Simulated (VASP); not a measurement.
# How long does r²SCAN take for Cu3ZnH6O6Cl2?

The system is a crystal of composition Cu3ZnH6O6Cl2. A run at the r²SCAN level (18 atoms, 4×4×4 k mesh) took 22 min in VASP, with 1 MPI rank on an Intel Xeon.

Cell: 18 atoms, space group R-3m, edges of 6.130 Å, angles of 67.8°, 10.54 Å³ per atom. Single points with forces, stress and populations, run with VASP 6.6.1. Settings: a 4×4×4 k mesh; spin-polarised.

| Method | Basis | Gap (eV) | Pressure (GPa) | Largest force (eV/Å) | Net moment (μB) | Wall time | Hardware | Notes |
| --- | --- | --- | --- | --- | --- | --- | --- | --- |
| LDA+U | PAW (Cl, Cu, H, O, Zn), 520 eV | 0.81 | −5.8 | 0.538 | 3.00 | 6.9 min | 1 MPI rank, Intel Xeon Platinum 8375C (Ice Lake) | U = 4 eV on Cu; also field gradients |
| PBEsol+U | PAW (Cl, Cu, H, O, Zn), 600 eV | 1.11 | −2.2 | 0.202 | 3.00 | 10 min | 1 MPI rank, AMD EPYC (Zen 5) | U = 4 eV on Cu |
| r²SCAN | PAW (Cl, Cu, H, O, Zn), 580 eV | 0.84 | −1.4 | 0.558 | 3.00 | 22 min | 1 MPI rank, Intel Xeon | also field gradients |

No ratio to LDA+U is drawn for r²SCAN, since the runs differ in hardware and settings. The time of r²SCAN includes a first step with PBE, which took 7.0 min.

Each step of the r²SCAN run was launched with `mpirun -np 1 vasp_std > vasp.out`.

Times are wall-clock times, each measured once on a shared host, where other jobs can slow it. Gaps are read on the k mesh, which can miss the band edges. Results belong to these settings; their convergence is not shown here.
